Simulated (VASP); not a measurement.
# The cost of calculations on Rh6

The system is an interface cell of composition Rh6. A run at the r²SCAN level (6 atoms, 20×20×6 k mesh) finished in 31 min in VASP, with 2 MPI ranks on an Intel Xeon Platinum 8559C (Emerald Rapids).

Cell: 6 atoms, edges of 2.708, 2.708 and 13.276 Å, angles of 90°, 90° and 120°. Single point with forces, stress and fields on a grid, computed with VASP 6.6.1. Settings: plane waves to 520 eV with PAW (Rh_pv); a 20×20×6 k mesh; no spin polarisation. PBE took 3.2 min with 2 MPI ranks on an Intel Xeon 6975P-C (Granite Rapids). Result: no gap.

A busy host probably lengthened the run of PBE.

Another structure of this composition: 6 atoms, edges of 2.690, 2.690 and 13.191 Å, angles of 90°, 90° and 120°. Single point with forces, stress and fields on a grid, run with VASP 6.6.1. Settings: plane waves to 520 eV with PAW (Rh_pv); a 20×20×6 k mesh; no spin polarisation. r²SCAN took 31 min with 2 MPI ranks on an Intel Xeon Platinum 8559C (Emerald Rapids). Result: no gap.

The r²SCAN run was launched with `mpirun -np 2 vasp_std > vasp.out`.

Each time is the wall time of a single run on a shared host, where other jobs can slow it. Results belong to these settings; their convergence is not shown here.
